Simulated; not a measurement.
# CH2F2Sn at 2 levels of theory: results, times and hardware

CH2F2Sn has 6 atoms, and is taken here as neutral and with spin multiplicity 1. A run at the r²SCAN-D4/def2-SVP level (78 basis functions) took 4.2 s, on 1 thread of an Intel Xeon at 2.5 GHz (Skylake/Cascade Lake). Every run below took under ten seconds.

Neighbour distances: Sn–C 2.06 Å, C–F 1.38 Å, F–H 0.96 Å, C–H 1.10 Å. No bond of normal length joins CHFSn and HF, which come within 1.96 Å. Single points, run with an electronic-structure code. Hardware for each run: 1 thread of an Intel Xeon at 2.5 GHz (Skylake/Cascade Lake).

| Method | Basis | Energy (hartree) | Wall time | Notes |
| --- | --- | --- | --- | --- |
| r²SCAN-D4 | def2-SVP (78 functions) | −452.98188 | 4.2 s | no search from other starts; core potential |
| HF | STO-3G (44 functions) | −6197.75552 | 1.8 s |  |

No ratio is drawn from the two times, since the runs differ in settings.

The r²SCAN-D4/def2-SVP run was launched with `dft run input.yaml --threads 1 --pin off --max-ram 2610MiB --events-out events.jsonl --progress --plain --runs-dir runs`.

Each time is the wall time of a single run on a shared host, where other jobs can slow it. The times of the program are those of a development build of December 2026. Unless noted, its times include a search for a lower state from other starts. Results belong to these settings; their convergence is not shown here.
